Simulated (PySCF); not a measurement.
C2H7BGaN at 3 levels of theory: results, times and hardware

C2H7BGaN (SMILES BC#[C][GaH2-][NH3+]) has 12 atoms, and is taken here as neutral and with spin multiplicity 1. An NMR calculation at the B3LYP/pcSseg-1 level (144 basis functions) took 12 s in PySCF, on 1 thread of an Intel Xeon Platinum 8488C (Sapphire Rapids).

Neighbour distances include: Ga–N 2.13 Å, Ga–C 1.95 Å, C–C 1.24 Å, B–C 1.50 Å. NMR calculations, computed with PySCF 2.14.0 (with in-house routines). Settings: pcSseg-1 (144 functions); density fitting. Each run used 1 thread of an Intel Xeon Platinum 8488C (Sapphire Rapids).

Method  Mean C shielding (ppm)  Mean H shielding (ppm)  HOMO–LUMO gap (eV)  Wall time
BLYP    10.9                    27.54                   3.35                17 s
PBE     14.5                    27.31                   3.32                17 s
B3LYP   17.4                    27.59                   5.00                12 s

With matching settings and hardware, B3LYP took about 0.69 times as long as PBE. A ratio under one can come from fewer iterations or a quieter host.

Each time is the wall time of a single run on a host shared with other jobs, which makes it rough. Results belong to these settings; their convergence is not shown here.
